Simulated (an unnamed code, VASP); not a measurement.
# How long does HSE06 take for Li31F33?

The system is a supercell of composition Li31F33 with a charge of −2 per cell. A run at the HSE06 level (64 atoms, 1×1×1 shifted k mesh) needed 93 s in the unnamed code, on 7 threads of an Arm Neoverse V2.

Cell: 64 atoms, edges of 8.015 Å, angles of 90°, 8.05 Å³ per atom. Single point with forces, populations and analysis of states, computed with the unnamed code. Settings: plane waves to 420 eV with PAW; a 1×1×1 shifted k mesh; no spin polarisation; symmetry off. HSE06 took 93 s on 7 threads of an Arm Neoverse V2. Result: gap 9.64 eV, largest force 0.153 eV/Å.

The cell is the same as above. Single point with forces and stress, run with VASP 6.6.1. Settings: plane waves to 520 eV with PAW (F, Li_sv); a 1×1×1 shifted k mesh; no spin polarisation; symmetry off. PBEsol result: largest force 0.055 eV/Å.

The HSE06 run was launched with `dft run in.yaml --threads 7 --pin off --max-ram 13300MiB --runs-dir r --events-out ev --progress --plain`.

Times are wall-clock times, each measured once on a host shared with other jobs, which makes it rough. The times of the unnamed code are those of a development build of December 2026. Gaps lie between the cell's highest filled and lowest empty level on the k mesh. The 1×1×1 mesh is coarse, and a denser one would cost more. Results belong to these settings; their convergence is not shown here.
